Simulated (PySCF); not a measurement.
# The cost of calculations on C3H2FN3O

C3H2FN3O (SMILES [H]N=Cc1nc(F)no1) has 10 atoms, and is taken here as neutral and with spin multiplicity 1. A TDDFT calculation at the PBE0/def2-SVPD level (182 basis functions) took 25 s in PySCF, on 1 thread of an Arm Neoverse V1. Every run below took under a minute.

Neighbour distances include: C–F 1.30 Å, N–O 1.34 Å, C–O 1.34 Å, C–N 1.26 to 1.35 Å. TDDFT calculations with polarisability, computed with PySCF 2.14.0 (with in-house routines). Settings: density fitting. Each one ran with 1 thread of an Arm Neoverse V1.

| Method | Basis | Lowest singlet excitation (eV) | HOMO–LUMO gap (eV) | Wall time | Notes |
| --- | --- | --- | --- | --- | --- |
| BLYP | 6-31++G** (156 functions) | 3.84 | 3.54 | 21 s | 1 singlet; Tamm–Dancoff |
| revPBE | def2-SVPD (182 functions) | 3.78 | 3.48 | 28 s | 3 singlets and 5 triplets; Tamm–Dancoff; also fields on a grid |
| PBE0 | def2-SVPD (182 functions) | 4.18 | 5.99 | 25 s | 6 singlets and 2 triplets; also fields on a grid |

No ratio to BLYP/6-31++G** is drawn for PBE0/def2-SVPD, since the runs differ in settings.

Each time is the wall time of a single run on a shared host, where other jobs can slow it. The results hold for the settings shown, and need not be converged.
